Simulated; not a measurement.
# The cost of calculations on C2H2ClSi

C2H2ClSi has 6 atoms, and is taken here as neutral and with spin multiplicity 2. A run at the CCSD(T)/def2-SVP level (74 basis functions) finished in 6.0 s, on 1 thread of an Arm Neoverse V2. Every run below took under a minute.

Neighbour distances: C–Cl 1.69 Å, Si–C 1.84 to 1.88 Å, C–C 1.31 Å, Si–H 1.49 Å. Single points, computed with an electronic-structure code. Settings: def2-SVP (74 functions); unrestricted. Hardware for each run: 1 thread of an Arm Neoverse V2.

| Method | Energy (hartree) | Correlation energy (hartree) | Wall time | Notes |
| --- | --- | --- | --- | --- |
| BLYP | −826.62612 | – | 2.9 s |  |
| PBE | −826.22904 | – | 2.7 s |  |
| r²SCAN | −826.56406 | – | 7.8 s |  |
| HF | −824.88898 | – | 2.3 s |  |
| B3LYP | −826.69393 | – | 4.5 s |  |
| PBE0-D4 | −826.30009 | – | 3.9 s |  |
| ωB97M-V | −826.58703 | – | 17 s |  |
| B2PLYP | −826.30111 | – | 4.2 s | 12 frozen orbitals |
| MP2 | −825.34898 | −0.46000 | 2.0 s | 12 frozen orbitals |
| RPA@PBE | −825.62722 | −0.77864 | 4.2 s | 12 frozen orbitals |
| CCSD(T) | −825.41080 | −0.52183 | 6.0 s | 12 frozen orbitals |

No ratio to PBE is drawn for the higher levels, because of different settings or searches for a lower state. MP2 gives 88 % of the correlation energy of CCSD(T).

The CCSD(T) run was launched with `dft run job.yaml --threads 1 --pin off --max-ram 3480MiB --events-out events.jsonl --progress --plain --runs-dir runs`.

Times are wall-clock times, each measured once on a shared host, where other jobs can slow it. The program was a development build of December 2026, and later builds may differ in speed. Unless noted, its times include a search for a lower state from other starts. Results belong to these settings; their convergence is not shown here.
